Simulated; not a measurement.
# The cost of calculations on Co2Cl4

Co2Cl4 has 6 atoms, and is taken here as neutral and with spin multiplicity 7, which need not be its ground state. A run at the CCSD(T)/def2-SVP level (134 basis functions) needed 7.4 min, on 4 threads of an Arm Neoverse V2, building on an earlier run.

Neighbour distances: Co–Co 2.30 Å, Co–Cl 2.10 to 2.30 Å. Single points, run with an electronic-structure code. Settings: unrestricted; no search from other starts. Hardware for each run: 4 threads of an Arm Neoverse V2.

| Method | Basis | Energy (hartree) | Correlation energy (hartree) | Dipole (D) | Wall time | Notes |
| --- | --- | --- | --- | --- | --- | --- |
| PBE-D4 | def2-TZVP (238 functions) | −4605.46555 | – | – | 19 s | started from an earlier run |
| r²SCAN-D4 | def2-TZVP (238 functions) | −4606.52919 | – | 2.35 | 69 s | started from an earlier run; also forces |
| HF | STO-3G (72 functions) | −4551.36450 | – | – | 4.4 s |  |
| BHLYP-D4 | def2-TZVP (238 functions) | −4606.57433 | – | – | 56 s | started from an earlier run |
| PBE0-D4 | def2-TZVP (238 functions) | −4605.58819 | – | – | 34 s | started from an earlier run |
| r²SCAN0-D4 | def2-TZVP (238 functions) | −4606.41454 | – | – | 93 s | started from an earlier run |
| MP2 | def2-TZVP (238 functions) | −4602.81341 | −1.70578 | – | 73 s | 30 frozen orbitals; started from an earlier run |
| RPA@PBE | def2-TZVP (238 functions) | −4603.56521 | −2.91914 | – | 16 s | 30 frozen orbitals; started from an earlier run |
| CCSD(T) | def2-SVP (134 functions) | −4601.30993 | −1.20109 | – | 7.4 min | 30 frozen orbitals; started from an earlier run |

No ratio to PBE-D4/def2-TZVP is drawn for the higher levels, because of different settings or a start from an earlier run. ⟨S²⟩ of the unrestricted determinant reaches 13.49, against 12.00 for a pure spin state. The T1 diagnostic reaches 0.094, so coupled cluster is less dependable here than usual.

The CCSD(T)/def2-SVP run was launched with `dft run in.yaml --threads 4 --pin off --events-out ev --progress --plain --max-ram 4787MiB`.

Each time is the wall time of a single run on a host shared with other jobs, which makes it rough. The times of the program are those of a development build of December 2026. Results belong to these settings; their convergence is not shown here.
